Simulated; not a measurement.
# CH3FInS: results and run times by method

CH3FInS has 7 atoms, and is taken here as neutral and with spin multiplicity 2. A run at the r²SCAN-D4/def2-SVP level (87 basis functions) needed 2.5 s, on 2 threads of an Intel Xeon Platinum 8375C (Ice Lake).

Neighbour distances: In–S 2.67 Å, C–S 1.69 Å, C–F 1.43 Å, C–H 1.08 Å. No bond of normal length joins CHFInS, H and H, which come within 0.80 Å. Single points, run with an electronic-structure code. Settings: unrestricted. Each run used 2 threads of an Intel Xeon Platinum 8375C (Ice Lake).

| Method | Basis | Energy (hartree) | Wall time | Notes |
| --- | --- | --- | --- | --- |
| r²SCAN-D4 | def2-SVP (87 functions) | −727.77575 | 2.5 s | no search from other starts; core potential |
| HF | STO-3G (49 functions) | −6213.13659 | 2.3 s |  |

No cost ratio is given, since the runs differ in settings.

The r²SCAN-D4/def2-SVP run was launched with `dft run input.yaml --threads 2 --pin off --max-ram 4350MiB --events-out events.jsonl --progress --plain --runs-dir runs`.

Times are wall-clock times, each measured once on a shared host, where other jobs can slow it. The program was a development build of December 2026, and later builds may differ in speed. Unless noted, its times include a search for a lower state from other starts. Results belong to these settings; their convergence is not shown here.
